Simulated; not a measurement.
# How long does r²SCAN take for Mg2?

The system is a wire of composition Mg2. A relaxation of the atoms and part of the cell at the r²SCAN level (2 atoms, 1×1×13 k mesh) finished in 9.8 min, on 2 threads of an Intel Xeon Platinum 8488C (Sapphire Rapids). Every run below took under ten minutes.

Starting cell: 2 atoms, edges of 10.200, 9.300 and 4.991 Å, angles of 90°. Relaxation of the atoms and part of the cell, run with an electronic-structure code. Further output: populations and fields on a grid. Settings: plane waves to 500 eV with PAW; a 1×1×13 k mesh; spin-polarised. r²SCAN took 9.8 min on 2 threads of an Intel Xeon Platinum 8488C (Sapphire Rapids). Result: gap 0.29 eV.

Another structure of this composition, at the start: 2 atoms, edges of 11.600, 9.300 and 3.022 Å, angles of 90°. Relaxation of the atoms and part of the cell, computed with an electronic-structure code. Further output: populations and fields on a grid. Settings: plane waves to 420 eV with PAW; a 1×1×21 k mesh; spin-polarised. PBE took 46 s on 2 threads of an Intel Xeon Platinum 8259CL (Cascade Lake). Result: no gap, net moment 0.36 μB.

The r²SCAN run was launched with `dft run input.yaml --threads 2 --pin off --max-ram 5120MiB --backend cpu --events-out ev --progress --plain --runs-dir out`.

Times are wall-clock times, each measured once on a shared host, where other jobs can slow it. The times of the program are those of a development build of December 2026. With spin, its times can include a search for a lower state. Gaps lie between the cell's highest filled and lowest empty level on the k mesh. The 1×1×21 mesh is coarse, and a denser one would cost more. Some runs may not have reached the lowest state. The results hold for the settings shown, and need not be converged.
